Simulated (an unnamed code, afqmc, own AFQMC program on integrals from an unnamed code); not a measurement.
GaBP at 14 levels of theory: results, times and hardware

GaBP has 3 atoms, and is taken here with a charge of +1 and with spin multiplicity 3, which need not be its ground state. A run at the CCSD(T)/def2-TZVPP level (121 basis functions) took 92 s in the unnamed code, on 1 thread of an Arm Neoverse V2.

Neighbour distances: Ga–P 2.62 Å, Ga–B 2.07 Å, B–P 1.70 Å. Single points, run with the unnamed code. Settings: unrestricted.

Method    Basis                       Energy (hartree)  Correlation energy (hartree)  Wall time  Hardware                   Notes
LDA       cc-pVDZ (59 functions)      −2286.05068       –                             3.1 s      1 thread, Arm Neoverse V1
PBE       cc-pVDZ (59 functions)      −2290.14103       –                             6.0 s      1 thread, Arm Neoverse V1
r²SCAN    cc-pVDZ (59 functions)      −2290.56802       –                             13 s       1 thread, Arm Neoverse V1
HF        cc-pVDZ (59 functions)      −2288.28305       –                             7.0 s      1 thread, Arm Neoverse V1
B3LYP     cc-pVDZ (59 functions)      −2290.69141       –                             3.6 s      1 thread, Arm Neoverse V1
PBE0      cc-pVDZ (59 functions)      −2290.20692       –                             3.8 s      1 thread, Arm Neoverse V1
ωB97M-V   cc-pVDZ (59 functions)      −2290.49179       –                             20 s       1 thread, Arm Neoverse V1
B2PLYP    cc-pVDZ (59 functions)      −2290.05190       –                             6.0 s      1 thread, Arm Neoverse V1  20 frozen orbitals
MP2       def2-QZVPP (216 functions)  −2288.62251       −0.24392                      80 s       1 thread, Arm Neoverse V2  20 frozen orbitals
RPA@PBE   cc-pVDZ (59 functions)      −2288.61084       −0.36624                      12 s       1 thread, Arm Neoverse V1  20 frozen orbitals
BCCD      cc-pVDZ (59 functions)      −2288.50213       −0.21909                      22 s       1 thread, Arm Neoverse V1  20 frozen orbitals
CCSD(T)   cc-pVDZ (59 functions)      −2288.51686       −0.23381                      20 s       1 thread, Arm Neoverse V1  20 frozen orbitals
CCSD(T)   def2-TZVPP (121 functions)  −2288.60710       −0.27834                      92 s       1 thread, Arm Neoverse V2  20 frozen orbitals
CCSDT(Q)  cc-pVDZ (59 functions)      −2288.52043       −0.23738                      55 s       1 thread, Arm Neoverse V1  20 frozen orbitals

No ratio to PBE/cc-pVDZ is drawn for the higher levels, because of different hardware or settings or searches for a lower state. ⟨S²⟩ of the unrestricted determinant reaches 2.17, against 2.00 for a pure spin state. CCSDT(Q)/cc-pVDZ lies 3.57 millihartree below CCSD(T)/cc-pVDZ. The T1 diagnostic reaches 0.059, so coupled cluster is less dependable here than usual.

The geometry is the same as above. Single point, computed with afqmc (an in-house AFQMC program). Settings: cc-pVDZ (59 functions); unrestricted; 10 correlated electrons; integrals made beforehand; AFQMC/CISD (phaseless, with the CISD trial state; statistical error 0.94 millihartree). Result: energy −2288.51982 hartree.

The CCSD(T)/def2-TZVPP run was launched with:
    dft run in.yaml --threads 1 --pin off --events-out ev --progress --plain --max-ram 1843MiB

Times are wall-clock times, each measured once on a shared host, where other jobs can slow it. The times of the unnamed code are those of a development build of December 2026. Unless noted, its times include a search for a lower state from other starts. The results hold for the settings shown, and need not be converged.
